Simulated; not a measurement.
# CH3AgNNa at 2 levels of theory: results, times and hardware

CH3AgNNa has 7 atoms, and is taken here as neutral and with spin multiplicity 3, which need not be its ground state. A run at the PBE0/def2-TZVPD level (176 basis functions) took 21 s, on 2 threads of an Arm Neoverse V1. Every run below took under a minute.

Neighbour distances include: Na–Ag 2.80 Å, Ag–N 2.13 Å, Na–N 2.19 Å, C–N 1.26 Å. Single point, computed with an electronic-structure code. Settings: def2-TZVPD (176 functions); unrestricted; core potential. PBE0 took 21 s on 2 threads of an Arm Neoverse V1. Result: energy −403.64765 hartree.

Another geometry was used too. Neighbour distances include: Na–Ag 2.73 Å, Ag–N 2.03 Å, Na–N 2.25 Å, C–N 1.24 Å. Single point, run with an electronic-structure code. Settings: def2-SVP (89 functions); unrestricted; no search from other starts; core potential. r²SCAN-D4 took 5.4 s on 2 threads of an Arm Neoverse V1. Result: energy −403.64112 hartree.

The PBE0/def2-TZVPD run was launched with `dft run input.yaml --threads 2 --pin off --max-ram 4350MiB --events-out events.jsonl --progress --plain --runs-dir runs`.

Each time is the wall time of a single run on a shared host, where other jobs can slow it. The program was a development build of December 2026, and later builds may differ in speed. Unless noted, its times include a search for a lower state from other starts. The results hold for the settings shown, and need not be converged.
